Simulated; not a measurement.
# BGeH3S: results and run times by method

BGeH3S has 6 atoms, and is taken here as neutral and with spin multiplicity 1. A run at the CCSD(T)/def2-TZVPP level (163 basis functions) took 18 s, on 2 threads of an Arm Neoverse V1. Every run below took under a minute.

Neighbour distances include: Ge–S 2.45 Å, B–Ge 1.95 Å, B–S 1.83 Å, S–H 1.37 Å. Single points, run with an electronic-structure code. Settings: def2-TZVPP (163 functions). Each run used 2 threads of an Arm Neoverse V1.

| Method | Energy (hartree) | Correlation energy (hartree) | HOMO–LUMO gap (eV) | Wall time | Notes |
| --- | --- | --- | --- | --- | --- |
| PBE-D4 | −2501.26404 | – | – | 2.1 s |  |
| r²SCAN-D4 | −2501.72838 | – | – | 5.5 s |  |
| B3LYP-D4 | −2501.86017 | – | – | 3.4 s |  |
| PBE0-D4 | −2501.34914 | – | 3.87 | 3.2 s |  |
| ωB97M-V | −2501.62104 | – | – | 11 s |  |
| CCSD(T) | −2499.83140 | −0.59508 | – | 18 s | 15 frozen orbitals |

With matching settings and hardware, r²SCAN-D4 took about 2.6 times as long as PBE-D4, ωB97M-V about 5.2 times and CCSD(T) about 8.3 times.

The CCSD(T) run was launched with `dft run in.yaml --threads 2 --pin off --events-out ev --progress --plain --max-ram 4352MiB`.

Each time is the wall time of a single run on a shared host, where other jobs can slow it. The program was a development build of December 2026, and later builds may differ in speed. Unless noted, its times include a search for a lower state from other starts. Results belong to these settings; their convergence is not shown here.
